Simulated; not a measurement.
# CH3BFGa: results and run times by method

CH3BFGa has 7 atoms, and is taken here as neutral and with spin multiplicity 1. A run at the r²SCAN-D4/def2-SVP level (89 basis functions) finished in 1.6 s, on 2 threads of an Arm Neoverse V1. Every run below took under ten seconds.

Neighbour distances: Ga–F 1.81 Å, B–C 1.39 Å, C–H 1.08 Å, B–H 1.15 Å. No bond of normal length joins CH3B and GaF, which come within 2.61 Å. Single points, run with an electronic-structure code. Each one ran with 2 threads of an Arm Neoverse V1.
- r²SCAN-D4 (def2-SVP, 89 functions; no search from other starts): 1.6 s; energy −2088.96310 hartree
- HF (STO-3G, 36 functions): 0.38 s; energy −2062.28418 hartree

No ratio is drawn from the two times, since the runs differ in settings.

The r²SCAN-D4/def2-SVP run was launched with `dft run input.yaml --threads 2 --pin off --max-ram 4350MiB --events-out events.jsonl --progress --plain --runs-dir runs`.

Each time is the wall time of a single run on a host shared with other jobs, which makes it rough. The times of the program are those of a development build of December 2026. Unless noted, its times include a search for a lower state from other starts. The results hold for the settings shown, and need not be converged.
